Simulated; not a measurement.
Timings for CH4FNO: PBE, CCSD(T) and more

CH4FNO has 8 atoms, and is taken here as neutral and with spin multiplicity 1. A run at the CCSD(T)/def2-TZVPP level (180 basis functions) needed 16 s, on 2 threads of an Intel Xeon 6975P-C (Granite Rapids). Every run below took under a minute.

Neighbour distances include: C–O 1.31 Å, C–N 1.27 Å, F–H 0.99 Å, O–H 0.98 Å. No bond of normal length joins CH3NO and HF, which come within 1.55 Å. Single points, run with an electronic-structure code. Each one ran with 2 threads of an Intel Xeon 6975P-C (Granite Rapids).

Method     Basis                       Energy (hartree)  Correlation energy (hartree)  HOMO–LUMO gap (eV)  Wall time  Notes
LDA        def2-TZVPP (180 functions)  −268.48446        –                             –                   0.50 s
PBE-D4     def2-TZVPP (180 functions)  −270.18374        –                             –                   0.90 s
B97M-V     def2-TZVPP (180 functions)  −270.39072        –                             –                   2.8 s
r²SCAN-D4  def2-TZVPP (180 functions)  −270.33444        –                             –                   1.4 s
HF         STO-3G (24 functions)       −265.25931        –                             –                   0.10 s
B3LYP-D4   def2-TZVPP (180 functions)  −270.47636        –                             –                   1.1 s
PBE0-D4    def2-TZVPP (180 functions)  −270.18216        –                             8.56                1.1 s
ωB97M-V    def2-TZVPP (180 functions)  −270.37631        –                             –                   2.8 s
PBE-QIDH   def2-TZVPP (180 functions)  −270.14178        –                             –                   2.2 s      4 frozen orbitals
MP2        def2-QZVPP (348 functions)  −270.03526        −0.95470                      –                   8.0 s      4 frozen orbitals
RPA@PBE    def2-TZVPP (180 functions)  −270.37751        −1.35889                      –                   2.1 s      4 frozen orbitals
CCSD(T)    def2-TZVPP (180 functions)  −269.99806        −0.92978                      –                   16 s       4 frozen orbitals

With matching settings and hardware, PBE-QIDH/def2-TZVPP took about 0.79 times as long as B97M-V/def2-TZVPP, RPA@PBE/def2-TZVPP about 0.75 times and CCSD(T)/def2-TZVPP about 5.7 times. A ratio under one can come from fewer iterations or a quieter host. No ratio to B97M-V/def2-TZVPP is drawn for MP2/def2-QZVPP, since the runs differ in settings.

The CCSD(T)/def2-TZVPP run was launched with:
    dft run in.yaml --threads 2 --pin off --events-out ev --progress --plain --max-ram 4352MiB

Each time is the wall time of a single run on a host shared with other jobs, which makes it rough. The times of the program are those of a development build of December 2026. Unless noted, its times include a search for a lower state from other starts. The results hold for the settings shown, and need not be converged.
